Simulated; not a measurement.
The cost of calculations on BSiHF2

BSiHF2 (SMILES B=[Si](F)F) has 5 atoms, and is taken here as neutral and with spin multiplicity 1. A run at the CCSD(T)/def2-TZVPP level (149 basis functions) finished in 15 s, on 2 threads of an Intel Xeon Platinum 8488C (Sapphire Rapids). Every run below took under a minute.

Neighbour distances: Si–F 1.59 Å, B–Si 1.91 Å, B–H 1.19 Å. Single points, computed with an electronic-structure code. Settings: def2-TZVPP (149 functions). Hardware for each run: 2 threads of an Intel Xeon Platinum 8488C (Sapphire Rapids).

Method     Energy (hartree)  Correlation energy (hartree)  HOMO–LUMO gap (eV)  Wall time  Notes
PBE-D4     −514.35491        –                             –                   1.1 s
r²SCAN-D4  −514.60520        –                             –                   1.8 s
B3LYP-D4   −514.76214        –                             –                   1.2 s
PBE0-D4    −514.38026        –                             2.85                1.1 s
ωB97M-V    −514.65206        –                             –                   3.4 s
CCSD(T)    −513.92326        −0.74367                      –                   15 s       8 frozen orbitals

At the same numerical settings on the same kind of machine, r²SCAN-D4 took about 1.6 times as long as PBE-D4, ωB97M-V about 2.9 times and CCSD(T) about 13 times.

The CCSD(T) run was launched with:
    dft run in.yaml --threads 2 --pin off --events-out ev --progress --plain --max-ram 4352MiB

Times are wall-clock times, each measured once on a host shared with other jobs, which makes it rough. The program was a development build of December 2026, and later builds may differ in speed. Unless noted, its times include a search for a lower state from other starts. The results hold for the settings shown, and need not be converged.
